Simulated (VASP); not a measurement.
The cost of calculations on Au2SbS4F

The system is a crystal of composition Au2SbS4F. A run at the PBE0 level (8 atoms, 3×3×3 k mesh) needed 96 min in VASP, with 1 MPI rank on an AMD EPYC (Zen 5).

Cell: 8 atoms, space group I-42m, edges of 6.136 Å, angles of 115.4°, 115.4° and 98.2°, 21.60 Å³ per atom. Single points with forces and stress, run with VASP 6.6.1. Settings: no spin polarisation.

Method  Basis                       k mesh  Gap (eV)  Pressure (GPa)  Largest force (eV/Å)  Wall time  Hardware
PBE     PAW (Au, F, S, Sb), 600 eV  7×7×7   none      7.4             2.695                 5.1 min    1 MPI rank, Intel Xeon Platinum 8488C (Sapphire Rapids)
PBE0    PAW (Au, F, S, Sb), 520 eV  3×3×3   0.58      4.2             2.282                 96 min     1 MPI rank, AMD EPYC (Zen 5)

No cost ratio is given, since the runs differ in hardware and settings. The forces show that the atoms are well away from equilibrium. The time of PBE0 includes a first step with PBE, which took 46 s.

Each step of the PBE0 run was launched with:
    mpirun -np 1 vasp_std > vasp.out

Times are wall-clock times, each measured once on a shared host, where other jobs can slow it. Gaps are read on the k mesh, which can miss the band edges. Results belong to these settings; their convergence is not shown here.
